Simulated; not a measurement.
# How long does r²SCAN take for C4H4N2S2?

C4H4N2S2 (SMILES CC(=S)c1cnsn1) has 12 atoms, and is taken here as neutral and with spin multiplicity 1. A run at the r²SCAN-D4/def2-SVP level (140 basis functions) took 1.6 s, on 4 threads of an Arm Neoverse V2. Every run below took under ten seconds.

Neighbour distances include: N–S 1.61 to 1.63 Å, C–S 1.64 Å, C–N 1.31 to 1.33 Å, C–C 1.42 to 1.49 Å. Single points, run with an electronic-structure code. Hardware for each run: 4 threads of an Arm Neoverse V2.
- r²SCAN-D4 (def2-SVP, 140 functions; no search from other starts): 1.6 s; energy −1060.04588 hartree
- HF (STO-3G, 52 functions): 0.20 s; energy −1045.70896 hartree

No ratio is drawn from the two times, since the runs differ in settings.

The r²SCAN-D4/def2-SVP run was launched with `dft run input.yaml --threads 4 --pin off --max-ram 7830MiB --events-out events.jsonl --progress --plain --runs-dir runs`.

Each time is the wall time of a single run on a host shared with other jobs, which makes it rough. The program was a development build of December 2026, and later builds may differ in speed. Unless noted, its times include a search for a lower state from other starts. The results hold for the settings shown, and need not be converged.
